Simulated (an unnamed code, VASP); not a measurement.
# What PBE and HSE06 cost for CaTlI3

The system is a crystal of composition CaTlI3. A run at the HSE06 level (5 atoms, 2×2×2 k mesh) took 14 s in the unnamed code, on 4 threads of an Arm Neoverse V2.

Cell: 5 atoms, space group Pm-3m, edges of 6.095 Å, angles of 90°, 45.28 Å³ per atom. Single points with forces and stress, computed with the unnamed code. Settings: no spin polarisation.
- PBE (plane waves to 420 eV with PAW; 4×4×4 mesh): 1.7 s on 4 threads of an Arm Neoverse V2; gap 2.54 eV, pressure 0.4 GPa
- r²SCAN (plane waves to 500 eV with PAW; 4×4×4 mesh; also bands on a path): 7.7 s on 2 threads of an Arm Neoverse V2; gap 2.94 eV, pressure 0.0 GPa
- HSE06 (plane waves to 420 eV with PAW; 2×2×2 mesh; also fields on a grid): 14 s on 4 threads of an Arm Neoverse V2; gap 3.42 eV, pressure 0.4 GPa

No ratio to PBE is drawn for r²SCAN or HSE06, since the runs differ in hardware or settings.

Starting cell: 5 atoms, space group Pm-3m, edges of 5.990 Å, angles of 90°, 42.99 Å³ per atom. Relaxation of cell and atoms, run with VASP 6.6.1. Settings: plane waves to 550 eV with PAW (Ca_sv, I, Tl_d); a 4×4×4 k mesh; no spin polarisation. r²SCAN+rVV10 result: relaxed volume 44.18 Å³/atom, gap 2.87 eV.

r²SCAN+rVV10 includes a first relaxation with PBE.

The HSE06 run was launched with `dft run input.yaml --threads 4 --pin off --max-ram 4608MiB --backend cpu --events-out ev --progress --plain --runs-dir out`.

Each time is the wall time of a single run on a host shared with other jobs, which makes it rough. The times of the unnamed code are those of a development build of December 2026. Gaps are read on the k mesh, which can miss the band edges. The results hold for the settings shown, and need not be converged.
